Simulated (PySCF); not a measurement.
C6H14BP at 2 levels of theory: results, times and hardware

C6H14BP (SMILES [BH3-][P+]12CCC(CC1)C2) has 22 atoms, and is taken here as neutral and with spin multiplicity 1. An NMR calculation at the PBE0/pcSseg-1 level (213 basis functions) finished in 37 s in PySCF, on 1 thread of an Arm Neoverse V1.

Neighbour distances include: C–P 1.84 Å, B–P 1.90 Å, C–C 1.53 to 1.55 Å, C–H 1.10 Å. NMR calculations, run with PySCF 2.14.0 (with in-house routines). Settings: pcSseg-1 (213 functions); density fitting. Each run used 1 thread of an Arm Neoverse V1.

Method     Mean C shielding (ppm)  Mean H shielding (ppm)  HOMO–LUMO gap (eV)  Wall time  Notes
CAM-B3LYP  151.9                   30.00                   10.80               53 s
PBE0       153.8                   29.85                   9.10                37 s       continuum solvent, chloroform

No cost ratio is given, since the runs differ in settings.

Each time is the wall time of a single run on a shared host, where other jobs can slow it. Results belong to these settings; their convergence is not shown here.
